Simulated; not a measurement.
# The cost of calculations on C3HFO

C3HFO (SMILES C#CC(=O)F) has 6 atoms, and is taken here as neutral and with spin multiplicity 3, which need not be its ground state. A run at the PBE0/def2-TZVPD level (200 basis functions) finished in 35 s, on 2 threads of an Intel Xeon 6975P-C (Granite Rapids). Every run below took under a minute.

Neighbour distances: C–F 1.37 Å, C–O 1.20 Å, C–C 1.22 to 1.45 Å, C–H 1.08 Å. Single point, computed with an electronic-structure code. Settings: def2-TZVPD (200 functions); unrestricted. PBE0 took 35 s on 2 threads of an Intel Xeon 6975P-C (Granite Rapids). Result: energy −289.55963 hartree.

Another geometry was used too. Neighbour distances: C–F 1.36 Å, C–O 1.18 Å, C–C 1.20 to 1.43 Å, C–H 1.05 Å. Single point, run with an electronic-structure code. Settings: def2-SVP (75 functions); unrestricted; no search from other starts. r²SCAN-D4 took 1.7 s on 2 threads of an Intel Xeon 6975P-C (Granite Rapids). Result: energy −289.38354 hartree.

The PBE0/def2-TZVPD run was launched with `dft run input.yaml --threads 2 --pin off --max-ram 4350MiB --events-out events.jsonl --progress --plain --runs-dir runs`.

Times are wall-clock times, each measured once on a host shared with other jobs, which makes it rough. The times of the program are those of a development build of December 2026. Unless noted, its times include a search for a lower state from other starts. Results belong to these settings; their convergence is not shown here.
